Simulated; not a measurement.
# The cost of calculations on CBN

CBN has 3 atoms, and is taken here with a charge of +1 and with spin multiplicity 2. A run at the CCSD(T)/def2-QZVPP level (171 basis functions) needed 37 s, on 4 threads of an Arm Neoverse V1. Every run below took under a minute.

Neighbour distances: C–N 1.18 Å, B–N 1.42 Å. Single points, run with an electronic-structure code. Settings: unrestricted.

| Method | Basis | Energy (hartree) | Correlation energy (hartree) | Wall time | Hardware | Notes |
| --- | --- | --- | --- | --- | --- | --- |
| BLYP | cc-pVDZ (42 functions) | −117.17994 | – | 1.4 s | 1 thread, AMD EPYC 7R13 (Zen 3) |  |
| PBE | cc-pVDZ (42 functions) | −117.04728 | – | 1.4 s | 1 thread, AMD EPYC 7R13 (Zen 3) |  |
| r²SCAN | cc-pVDZ (42 functions) | −117.13136 | – | 1.2 s | 1 thread, AMD EPYC 7R13 (Zen 3) |  |
| HF | cc-pVDZ (42 functions) | −116.57658 | – | 0.58 s | 1 thread, AMD EPYC 7R13 (Zen 3) |  |
| B3LYP | cc-pVDZ (42 functions) | −117.20265 | – | 0.76 s | 1 thread, AMD EPYC 7R13 (Zen 3) |  |
| PBE0 | cc-pVDZ (42 functions) | −117.05137 | – | 0.80 s | 1 thread, AMD EPYC 7R13 (Zen 3) |  |
| ωB97M-V | cc-pVDZ (42 functions) | −117.17128 | – | 2.4 s | 1 thread, AMD EPYC 7R13 (Zen 3) |  |
| B2PLYP | cc-pVDZ (42 functions) | −117.09051 | – | 1.5 s | 1 thread, AMD EPYC 7R13 (Zen 3) | 3 frozen orbitals |
| RPA@PBE | cc-pVDZ (42 functions) | −117.02202 | −0.48096 | 1.9 s | 1 thread, AMD EPYC 7R13 (Zen 3) | 3 frozen orbitals |
| CCSD(T) | cc-pVDZ (42 functions) | −116.88691 | −0.31033 | 4.9 s | 1 thread, AMD EPYC 7R13 (Zen 3) | 3 frozen orbitals |
| CCSD(T) | def2-QZVPP (171 functions) | −117.00381 | −0.39132 | 37 s | 4 threads, Arm Neoverse V1 | 3 frozen orbitals |
| CCSDT(Q) | cc-pVDZ (42 functions) | −116.88951 | −0.31293 | 9.0 s | 1 × NVIDIA H100 + 2 threads, AMD EPYC 7R13 (Zen 3) | 3 frozen orbitals |

No ratio to PBE/cc-pVDZ is drawn for the higher levels, because of different hardware or settings or searches for a lower state. CCSDT(Q)/cc-pVDZ lies 2.60 millihartree below CCSD(T)/cc-pVDZ.

The CCSD(T)/def2-QZVPP run was launched with `dft run in.yaml --threads 4 --pin off --events-out ev --progress --plain --max-ram 9574MiB`.

Each time is the wall time of a single run on a shared host, where other jobs can slow it. Other jobs may have used the GPU too. The program was a development build of December 2026, and later builds may differ in speed. Unless noted, its times include a search for a lower state from other starts. Results belong to these settings; their convergence is not shown here.
